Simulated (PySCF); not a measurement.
# C6H7F3O: results and run times by method

C6H7F3O (SMILES FC(F)(F)C1CC=COC1) has 17 atoms, and is taken here as neutral and with spin multiplicity 1. A run at the PBE0/def2-SVPD level (268 basis functions) needed 73 s in PySCF, on 1 thread of an Intel Xeon at 2.5 GHz.

Neighbour distances: C–F 1.33 to 1.34 Å, C–O 1.35 to 1.41 Å, C–C 1.34 to 1.53 Å, C–H 1.09 to 1.11 Å. NMR calculation, computed with PySCF 2.14.0 (with in-house routines). Settings: pcSseg-1 (205 functions); density fitting; continuum solvent, chloroform. WP04 took 97 s on 1 thread of an Intel Xeon at 2.5 GHz. Result: mean C shielding 84.9 ppm, mean H shielding 27.85 ppm, HOMO–LUMO gap 6.29 eV.

The geometry is the same as above. Single point, run with PySCF 2.14.0 (with in-house routines). Settings: def2-SVPD (268 functions); density fitting; continuum solvent, chloroform. PBE0 took 73 s on 1 thread of an Intel Xeon at 2.5 GHz. Result: energy −606.55318 hartree, HOMO–LUMO gap 7.07 eV, dipole 3.25 D.

Times are wall-clock times, each measured once on a shared host, where other jobs can slow it. The results hold for the settings shown, and need not be converged.
